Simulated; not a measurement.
# What HF and r²SCAN cost for CHAlSeSn

CHAlSeSn (SMILES [Se]=[C]1[AlH][Sn]1) has 5 atoms, and is taken here as neutral and with spin multiplicity 3, which need not be its ground state. A run at the r²SCAN-D4/def2-SVP level (95 basis functions) finished in 8.7 s, on 1 thread of an Arm Neoverse V1. Every run below took under a minute.

Neighbour distances include: Al–Sn 2.56 Å, Sn–C 2.25 Å, C–Se 1.77 Å, Al–C 2.05 Å. Single points, run with an electronic-structure code. Settings: unrestricted. Each run used 1 thread of an Arm Neoverse V1.
- r²SCAN-D4 (def2-SVP, 95 functions; no search from other starts; core potential): 8.7 s; energy −2896.54988 hartree
- HF (STO-3G, 60 functions): 11 s; energy −8613.71332 hartree

No ratio is drawn from the two times, since the runs differ in settings. ⟨S²⟩ of the unrestricted determinant reaches 2.48, against 2.00 for a pure spin state.

The r²SCAN-D4/def2-SVP run was launched with `dft run input.yaml --threads 1 --pin off --max-ram 2610MiB --events-out events.jsonl --progress --plain --runs-dir runs`.

Times are wall-clock times, each measured once on a host shared with other jobs, which makes it rough. The times of the program are those of a development build of December 2026. Unless noted, its times include a search for a lower state from other starts. Results belong to these settings; their convergence is not shown here.
